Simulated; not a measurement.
# What HF and r²SCAN cost for C4H8BN

C4H8BN (SMILES BC(=C)C(=C)N) has 14 atoms, and is taken here as neutral and with spin multiplicity 1. A run at the r²SCAN-D4/def2-SVP level (124 basis functions) finished in 1.0 s, on 2 threads of an Intel Xeon 6975P-C (Granite Rapids). Every run below took under ten seconds.

Neighbour distances include: C–N 1.39 Å, C–C 1.34 to 1.48 Å, B–C 1.55 Å, N–H 1.01 Å. Single points, run with an electronic-structure code. Each one ran with 2 threads of an Intel Xeon 6975P-C (Granite Rapids).
- r²SCAN-D4 (def2-SVP, 124 functions; no search from other starts): 1.0 s; energy −236.45157 hartree, HOMO–LUMO gap 2.23 eV
- HF (STO-3G, 38 functions): 0.14 s; energy −232.28263 hartree

No ratio is drawn from the two times, since the runs differ in settings.

The r²SCAN-D4/def2-SVP run was launched with `dft run input.yaml --threads 2 --pin off --max-ram 5220MiB --events-out events.jsonl --progress --plain --runs-dir runs`.

Times are wall-clock times, each measured once on a shared host, where other jobs can slow it. The program was a development build of December 2026, and later builds may differ in speed. Unless noted, its times include a search for a lower state from other starts. The results hold for the settings shown, and need not be converged.
